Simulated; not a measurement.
MgBe2Sb2: results and run times by method

The system is a crystal of composition MgBe2Sb2. A run at the HSE06 level (5 atoms, 6×6×2 k mesh) took 23 s, on 4 threads of an Arm Neoverse V1.

Cell: 5 atoms, space group P-3m1, edges of 4.091, 4.091 and 6.978 Å, angles of 90°, 90° and 120°, 20.23 Å³ per atom. Single points with forces and stress, run with an electronic-structure code. Settings: plane waves to 420 eV with PAW; no spin polarisation. Each one ran with 4 threads of an Arm Neoverse V1.

Method  k mesh  Gap (eV)  Pressure (GPa)  Largest force (eV/Å)  Wall time
PBEsol  6×6×4   none      −1.2            0.032                 1.4 s
HSE06   6×6×2   none      −0.6            0.075                 23 s

No ratio is drawn from the two times, since the runs differ in settings.

The HSE06 run was launched with:
    dft run input.yaml --threads 4 --pin off --max-ram 4608MiB --backend cpu --events-out ev --progress --plain --runs-dir out

Each time is the wall time of a single run on a shared host, where other jobs can slow it. The times of the program are those of a development build of December 2026. The 6×6×2 mesh is coarse, and a denser one would cost more. The results hold for the settings shown, and need not be converged.
